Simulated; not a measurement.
# The cost of calculations on SOF2

SOF2 (SMILES O=[S+]F.[F-]) has 4 atoms, and is taken here as neutral and with spin multiplicity 1. A run at the r²SCAN-D4/def2-SVP level (60 basis functions) took 0.58 s, on 1 thread of an Intel Xeon 6975P-C (Granite Rapids).

Neighbour distances: S–F 1.65 Å, S–O 1.42 Å. No bond of normal length joins SOF and F, which come within 1.87 Å. Single points, run with an electronic-structure code. Hardware for each run: 1 thread of an Intel Xeon 6975P-C (Granite Rapids).
- r²SCAN-D4 (def2-SVP, 60 functions; no search from other starts): 0.58 s; energy −672.44579 hartree
- HF (STO-3G, 24 functions): 0.08 s; energy −662.77072 hartree

No cost ratio is given, since the runs differ in settings.

The r²SCAN-D4/def2-SVP run was launched with `dft run input.yaml --threads 1 --pin off --max-ram 2610MiB --events-out events.jsonl --progress --plain --runs-dir runs`.

Each time is the wall time of a single run on a shared host, where other jobs can slow it. The program was a development build of December 2026, and later builds may differ in speed. Unless noted, its times include a search for a lower state from other starts. Results belong to these settings; their convergence is not shown here.
